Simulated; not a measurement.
# What PBE and r²SCAN cost for SbF5

The system is a periodic cell of composition SbF5. A relaxation of cell and atoms at the r²SCAN level (12 atoms, 6×6×4 k mesh) took 24 min, on 4 threads of an Arm Neoverse N1.

Starting cell: 12 atoms, edges of 5.536, 5.549 and 7.918 Å, angles of 109.6°, 96.9° and 110.2°, 17.27 Å³ per atom. Relaxations of cell and atoms, computed with an electronic-structure code. Settings: a 6×6×4 k mesh; no spin polarisation.

| Method | Basis | Relaxed volume (Å³/atom) | Gap (eV) | Wall time | Hardware |
| --- | --- | --- | --- | --- | --- |
| PBE | PAW, 420 eV | 19.01 | 3.95 | 24 min | 1 thread, Intel Xeon Platinum 8375C (Ice Lake) |
| r²SCAN | PAW, 500 eV | 14.48 | 4.88 | 24 min | 4 threads, Arm Neoverse N1 |

No ratio is drawn from the two times, since the runs differ in hardware and settings.

The r²SCAN run was launched with `dft run input.yaml --threads 4 --pin off --max-ram 8192MiB --backend cpu --events-out ev --progress --plain --runs-dir out`.

Each time is the wall time of a single run on a host shared with other jobs, which makes it rough. The times of the program are those of a development build of December 2026. Gaps are read on the k mesh, which can miss the band edges. The results hold for the settings shown, and need not be converged.
